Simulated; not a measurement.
# GaAlSiH5OF at 2 levels of theory: results, times and hardware

GaAlSiH5OF has 10 atoms, and is taken here as neutral and with spin multiplicity 1. A run at the r²SCAN-D4/def2-SVP level (121 basis functions) needed 3.0 s, on 2 threads of an Intel Xeon Platinum 8375C (Ice Lake). Every run below took under ten seconds.

Neighbour distances include: Ga–Si 2.84 Å, Al–F 1.76 Å, Si–O 1.95 Å, Al–O 1.77 Å. Single points, run with an electronic-structure code. Hardware for each run: 2 threads of an Intel Xeon Platinum 8375C (Ice Lake).

| Method | Basis | Energy (hartree) | HOMO–LUMO gap (eV) | Wall time | Notes |
| --- | --- | --- | --- | --- | --- |
| r²SCAN-D4 | def2-SVP (121 functions) | −2634.26840 | 3.12 | 3.0 s | no search from other starts |
| HF | STO-3G (51 functions) | −2600.33218 | – | 5.7 s |  |

No ratio is drawn from the two times, since the runs differ in settings.

The r²SCAN-D4/def2-SVP run was launched with `dft run input.yaml --threads 2 --pin off --max-ram 4350MiB --events-out events.jsonl --progress --plain --runs-dir runs`.

Times are wall-clock times, each measured once on a host shared with other jobs, which makes it rough. The times of the program are those of a development build of December 2026. Unless noted, its times include a search for a lower state from other starts. Results belong to these settings; their convergence is not shown here.
